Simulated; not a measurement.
# How long does r²SCAN take for BSiH4?

BSiH4 (SMILES [BH3-][SiH]) has 6 atoms, and is taken here with a charge of −1 and with spin multiplicity 1. A run at the r²SCAN-D4/def2-SVPD level (76 basis functions) finished in 1.8 s, on 1 thread of an Arm Neoverse V2. Every run below took under ten seconds.

Neighbour distances: B–Si 1.96 Å, Si–H 1.55 Å, B–H 1.24 to 1.25 Å. Single points, computed with an electronic-structure code. Each run used 1 thread of an Arm Neoverse V2.

| Method | Basis | Energy (hartree) | HOMO–LUMO gap (eV) | Wall time | Notes |
| --- | --- | --- | --- | --- | --- |
| r²SCAN-D4 | def2-SVPD (76 functions) | −316.53251 | 1.17 | 1.8 s | no search from other starts |
| HF | STO-3G (18 functions) | −312.06074 | – | 0.08 s |  |

No ratio is drawn from the two times, since the runs differ in settings. The highest filled level lies above zero in at least one run, where the extra charge is then held only by the finite basis.

The r²SCAN-D4/def2-SVPD run was launched with `dft run input.yaml --threads 1 --pin off --max-ram 2610MiB --events-out events.jsonl --progress --plain --runs-dir runs`.

Each time is the wall time of a single run on a host shared with other jobs, which makes it rough. The program was a development build of December 2026, and later builds may differ in speed. Unless noted, its times include a search for a lower state from other starts. The results hold for the settings shown, and need not be converged.
